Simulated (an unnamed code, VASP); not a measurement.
# Hg at 4 levels of theory: results, times and hardware

The system is a periodic cell of composition Hg. A run at the HSE06-D3(BJ) level (1 atom, 7×7×7 k mesh) finished in 29 min in VASP, with 1 MPI rank on an Intel Xeon Platinum 8488C (Sapphire Rapids).

Cell: 1 atom, edges of 3.274 Å, angles of 110°, 110° and 108.3°, 27.01 Å³ per atom. Single points, computed with VASP 6.6.1. Settings: no spin polarisation. Each run used 1 MPI rank on an Intel Xeon Platinum 8488C (Sapphire Rapids).
- PBE (plane waves to 520 eV with PAW (Hg); 10×10×10 mesh): 8.3 s; no gap, pressure 1.6 GPa
- r²SCAN (plane waves to 520 eV with PAW (Hg); 10×10×10 mesh): 54 s; no gap, pressure 0.4 GPa
- HSE06-D3(BJ) (plane waves to 400 eV with PAW (Hg); 7×7×7 mesh): 29 min; no gap, pressure −3.0 GPa

No ratio to PBE is drawn for r²SCAN or HSE06-D3(BJ), because of different settings or possibly different loads on the hosts. The times of r²SCAN and HSE06-D3(BJ) include a first step with PBE, which took 15 s and 4.2 s.

Starting cell: 4 atoms, space group I-42d, edges of 5.658 Å, angles of 110.5°, 110.5° and 107.5°, 34.83 Å³ per atom. Relaxations of cell and atoms, run with the unnamed code. Settings: an 8×8×8 k mesh; no spin polarisation.
- PBE-D3(BJ) (plane waves to 420 eV with PAW; also fields on a grid): relaxed volume 25.01 Å³/atom, no gap
- r²SCAN (plane waves to 500 eV with PAW): relaxed volume 26.99 Å³/atom, no gap

Each step of the HSE06-D3(BJ) run was launched with `mpirun -np 1 vasp_std > vasp.out`.

Times are wall-clock times, each measured once on a shared host, where other jobs can slow it. The unnamed code was a development build of December 2026. The results hold for the settings shown, and need not be converged.
